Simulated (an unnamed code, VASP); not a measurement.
# The cost of calculations on MnNi6O8

The system is a crystal of composition MnNi6O8. A run at the r²SCAN level (15 atoms, 7×7×7 k mesh) took 22 min in VASP, with 1 MPI rank on an Intel Xeon Platinum 8488C (Sapphire Rapids).

Starting cell: 15 atoms, space group Fm-3m, edges of 5.892 Å, angles of 60°, 9.64 Å³ per atom. Relaxation of cell and atoms, computed with the unnamed code. Further output: populations. Settings: plane waves to 420 eV with PAW; a 4×4×4 k mesh; spin-polarised; PBE. Result: relaxed volume 9.88 Å³/atom, no gap, net moment 8.40 μB.

Another cell: 15 atoms, space group Fm-3m, edges of 5.854 Å, angles of 60°, 9.45 Å³ per atom. Single point with forces and stress, computed with VASP 6.6.1. Settings: plane waves to 660 eV with PAW (Mn_pv, Ni, O); a 7×7×7 k mesh; no spin polarisation. r²SCAN took 22 min with 1 MPI rank on an Intel Xeon Platinum 8488C (Sapphire Rapids). Result: no gap, pressure −9.0 GPa, largest force 0.038 eV/Å.

The time of r²SCAN includes a first step with PBE, which took 6.6 min. A busy host probably lengthened the run of r²SCAN.

Each step of the r²SCAN run was launched with `mpirun -np 1 vasp_std > vasp.out`.

Times are wall-clock times, each measured once on a shared host, where other jobs can slow it. The unnamed code was a development build of December 2026. Some runs may not have reached the lowest state. The results hold for the settings shown, and need not be converged.
